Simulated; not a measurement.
# What PBE0 and CCSD(T) cost for GaBGeH3Cl

GaBGeH3Cl has 7 atoms, and is taken here as neutral and with spin multiplicity 1. A run at the CCSD(T)/def2-SVP level (111 basis functions) needed 17 s, on 2 threads of an Intel Xeon Platinum 8259CL (Cascade Lake). Every run below took under a minute.

Neighbour distances include: Ga–Ge 2.82 Å, Ge–Cl 2.44 Å, Ga–Cl 2.54 Å, B–Ge 2.01 Å. Single points, run with an electronic-structure code. Each run used 2 threads of an Intel Xeon Platinum 8259CL (Cascade Lake).

| Method | Basis | Energy (hartree) | Correlation energy (hartree) | HOMO–LUMO gap (eV) | Dipole (D) | Wall time | Notes |
| --- | --- | --- | --- | --- | --- | --- | --- |
| PBE0 | def2-TZVPD (218 functions) | −4488.05405 | – | 3.67 | 3.90 | 14 s | also forces |
| MP2 | def2-TZVPP (211 functions) | −4485.33191 | −0.75943 | – | – | 13 s | 24 frozen orbitals |
| CCSD(T) | def2-SVP (111 functions) | −4484.57113 | −0.69714 | – | – | 17 s | 24 frozen orbitals |

No ratio to PBE0/def2-TZVPD is drawn for MP2/def2-TZVPP or CCSD(T)/def2-SVP, since the runs differ in settings.

The CCSD(T)/def2-SVP run was launched with `dft run input.yaml --threads 2 --pin off --max-ram 4350MiB --events-out events.jsonl --progress --plain --runs-dir runs`.

Times are wall-clock times, each measured once on a host shared with other jobs, which makes it rough. The times of the program are those of a development build of December 2026. Unless noted, its times include a search for a lower state from other starts. The results hold for the settings shown, and need not be converged.
